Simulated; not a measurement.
How long does r²SCAN take for CH3F2Ge?

CH3F2Ge (SMILES F[CH+][GeH2][F]) has 7 atoms, and is taken here with a charge of +1 and with spin multiplicity 1. A run at the r²SCAN-D4/def2-SVP level (89 basis functions) finished in 1.4 s, on 2 threads of an Arm Neoverse V1. Every run below took under ten seconds.

Neighbour distances include: Ge–F 1.70 Å, Ge–C 2.02 Å, C–F 1.26 Å, Ge–H 1.50 to 1.51 Å. Single points, computed with an electronic-structure code. Hardware for each run: 2 threads of an Arm Neoverse V1.

Method     Basis                    Energy (hartree)  Wall time  Notes
r²SCAN-D4  def2-SVP (89 functions)  −2315.67098       1.4 s      no search from other starts
HF         STO-3G (36 functions)    −2286.72742       0.16 s

No ratio is drawn from the two times, since the runs differ in settings.

The r²SCAN-D4/def2-SVP run was launched with:
    dft run input.yaml --threads 2 --pin off --max-ram 4350MiB --events-out events.jsonl --progress --plain --runs-dir runs

Times are wall-clock times, each measured once on a host shared with other jobs, which makes it rough. The program was a development build of December 2026, and later builds may differ in speed. Unless noted, its times include a search for a lower state from other starts. Results belong to these settings; their convergence is not shown here.
